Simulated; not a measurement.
# GaAlBSiH4Cl at 2 levels of theory: results, times and hardware

GaAlBSiH4Cl has 9 atoms, and is taken here as neutral and with spin multiplicity 1. A run at the r²SCAN-D4/def2-SVP level (120 basis functions) needed 2.6 s, on 2 threads of an Intel Xeon Platinum 8375C (Ice Lake). Every run below took under ten seconds.

Neighbour distances include: Ga–Cl 2.14 Å, Ga–Si 2.70 Å, Ga–Al 2.83 Å, Al–Si 2.61 Å. Single points, run with an electronic-structure code. Each run used 2 threads of an Intel Xeon Platinum 8375C (Ice Lake).
- r²SCAN-D4 (def2-SVP, 120 functions; no search from other starts): 2.6 s; energy −2943.51279 hartree, HOMO–LUMO gap 1.32 eV
- HF (STO-3G, 54 functions): 2.2 s; energy −2906.68164 hartree

No ratio is drawn from the two times, since the runs differ in settings.

The r²SCAN-D4/def2-SVP run was launched with `dft run input.yaml --threads 2 --pin off --max-ram 4350MiB --events-out events.jsonl --progress --plain --runs-dir runs`.

Times are wall-clock times, each measured once on a shared host, where other jobs can slow it. The times of the program are those of a development build of December 2026. Unless noted, its times include a search for a lower state from other starts. Results belong to these settings; their convergence is not shown here.
